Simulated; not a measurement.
# What PBE and PBE0 cost for CH4O2Si

CH4O2Si has 8 atoms, and is taken here as neutral and with spin multiplicity 1. A run at the PBE0-D4/def2-SVPD level (122 basis functions) finished in 4.2 s, on 1 thread of an Arm Neoverse V2. Every run below took under ten seconds.

Neighbour distances include: Si–O 2.10 Å, Si–C 1.89 Å, C–O 1.24 to 1.31 Å, Si–H 1.53 Å. No bond of normal length joins CH2O2Si and H2, which come within 2.86 Å. Single point with forces, run with an electronic-structure code. Settings: def2-SVPD (122 functions). PBE0-D4 took 4.2 s on 1 thread of an Arm Neoverse V2. Result: energy −479.81790 hartree, dipole 3.09 D.

Another geometry was used too. Neighbour distances include: Si–O 2.17 Å, Si–C 1.90 Å, C–O 1.25 to 1.33 Å, Si–H 1.55 Å. No bond of normal length joins CH2O2Si and H2, which come within 2.13 Å. Single point with forces, computed with an electronic-structure code. Settings: def2-SVPD (122 functions). PBE-D4 took 5.5 s on 1 thread of an Arm Neoverse N1. Result: energy −479.79321 hartree, dipole 3.04 D.

The PBE0-D4 run was launched with `dft run input.yaml --threads 1 --pin off --max-ram 2560MiB --backend cpu --events-out ev --progress --plain --runs-dir out`.

Times are wall-clock times, each measured once on a host shared with other jobs, which makes it rough. The times of the program are those of a development build of December 2026. Unless noted, its times include a search for a lower state from other starts. Results belong to these settings; their convergence is not shown here.
